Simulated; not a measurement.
# The cost of calculations on CH3MgSSi

CH3MgSSi (SMILES [MgH][Si]1=[S+]C1) has 7 atoms, and is taken here with a charge of +1 and with spin multiplicity 1. A run at the r²SCAN-D4/def2-SVP level (83 basis functions) needed 2.0 s, on 2 threads of an Intel Xeon at 2.7 GHz. Every run below took under ten seconds.

Neighbour distances include: Si–S 2.13 Å, Mg–Si 2.66 Å, C–S 1.87 Å, Si–C 1.91 Å. Single points, run with an electronic-structure code. Each one ran with 2 threads of an Intel Xeon at 2.7 GHz.

| Method | Basis | Energy (hartree) | Wall time | Notes |
| --- | --- | --- | --- | --- |
| r²SCAN-D4 | def2-SVP (83 functions) | −926.95753 | 2.0 s | no search from other starts |
| HF | STO-3G (35 functions) | −914.87867 | 0.27 s |  |

No cost ratio is given, since the runs differ in settings.

The r²SCAN-D4/def2-SVP run was launched with `dft run input.yaml --threads 2 --pin off --max-ram 4350MiB --events-out events.jsonl --progress --plain --runs-dir runs`.

Each time is the wall time of a single run on a host shared with other jobs, which makes it rough. The program was a development build of December 2026, and later builds may differ in speed. Unless noted, its times include a search for a lower state from other starts. The results hold for the settings shown, and need not be converged.
